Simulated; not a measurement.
# How long does PBE0 take for C7H18Sn?

C7H18Sn has 26 atoms, and is taken here as neutral and with spin multiplicity 3, which need not be its ground state. A run at the PBE0-D4/def2-TZVP level (375 basis functions) took 2.5 min, on 6 threads of an AMD EPYC 7R43 (Zen 3).

Neighbour distances: Sn–C 2.17 to 2.18 Å, C–C 1.53 Å, C–H 1.10 Å. Single points, run with an electronic-structure code. Settings: def2-TZVP (375 functions); unrestricted; no search from other starts; core potential. Each run used 6 threads of an AMD EPYC 7R43 (Zen 3).

| Method | Energy (hartree) | Wall time | Notes |
| --- | --- | --- | --- |
| PBE-D4 | −491.37725 | 44 s | started from an earlier run |
| r²SCAN-D4 | −491.66369 | 54 s | started from an earlier run |
| PBE0-D4 | −491.42480 | 2.5 min |  |

No ratio to PBE-D4 is drawn for r²SCAN-D4 or PBE0-D4, because of different settings or a start from an earlier run.

The PBE0-D4 run was launched with `dft run in.yaml --threads 6 --pin off --events-out ev --progress --plain --max-ram 7833MiB`.

Each time is the wall time of a single run on a host shared with other jobs, which makes it rough. The times of the program are those of a development build of December 2026. The results hold for the settings shown, and need not be converged.
